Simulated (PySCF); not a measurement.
# What ωB97X-D and B3LYP cost for C9H11N

C9H11N (SMILES Nc1cccc2c1CCC2) has 21 atoms, and is taken here as neutral and with spin multiplicity 1. A run at the B3LYP/def2-SVPD level (288 basis functions) took 46 s in PySCF, on 1 thread of an Intel Xeon. Every run below took under five minutes.

Neighbour distances: C–N 1.38 Å, C–C 1.39 to 1.54 Å, N–H 1.01 Å, C–H 1.09 to 1.11 Å. NMR calculation with field gradients, computed with PySCF 2.14.0 (with in-house routines). Settings: pcSseg-1 (225 functions); density fitting; continuum solvent, chloroform. ωB97X-D took 77 s on 1 thread of an Intel Xeon. Result: mean C shielding 84.9 ppm, mean H shielding 27.53 ppm, HOMO–LUMO gap 9.41 eV.

The geometry is the same as above. Single point, computed with PySCF 2.14.0 (with in-house routines). Settings: def2-SVPD (288 functions); density fitting; continuum solvent, chloroform. B3LYP took 46 s on 1 thread of an Intel Xeon. Result: energy −404.08744 hartree, HOMO–LUMO gap 5.55 eV, dipole 2.16 D.

Times are wall-clock times, each measured once on a host shared with other jobs, which makes it rough. Results belong to these settings; their convergence is not shown here.
